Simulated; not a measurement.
# The cost of calculations on In32As31

The system is a supercell of composition In32As31 with a charge of −2 per cell. A run at the HSE06 level (63 atoms, 1×1×1 shifted k mesh) finished in 2.8 min, on one NVIDIA GB300 GPU and 8 threads of an Arm Neoverse V2. Every run below took under five minutes.

Cell: 63 atoms, edges of 12.175 Å, angles of 90°, 28.64 Å³ per atom. Single point with forces, populations and analysis of states, run with an electronic-structure code. Settings: plane waves to 420 eV with PAW; a 1×1×1 shifted k mesh; spin-polarised; symmetry off. HSE06 took 2.8 min on one NVIDIA GB300 GPU and 8 threads of an Arm Neoverse V2. Result: largest force 0.159 eV/Å.

At one k point in this cell, the results of HSE06 may be off.

Starting cell: 63 atoms, edges of 12.175 Å, angles of 90°, 28.64 Å³ per atom. Its atoms' positions may differ from those above. Relaxation of the atoms, run with an electronic-structure code. Further output: populations. Settings: plane waves to 420 eV with PAW; a 1×1×1 shifted k mesh; spin-polarised; symmetry off. PBEsol took 34 s on one NVIDIA GB300 GPU and 8 threads of an Arm Neoverse V2. Result: gap 0.14 eV, net moment 1.00 μB.

The HSE06 run was launched with `dft run in.yaml --threads 8 --pin off --max-ram 118750MiB --runs-dir r --events-out ev --progress --plain --backend cuda --devices 0,`.

Times are wall-clock times, each measured once on a shared host, where other jobs can slow it. Other jobs may have used the GPU too. The times of the program are those of a development build of December 2026. With spin, its times can include a search for a lower state. Gaps lie between the cell's highest filled and lowest empty level on the k mesh. Results belong to these settings; their convergence is not shown here.
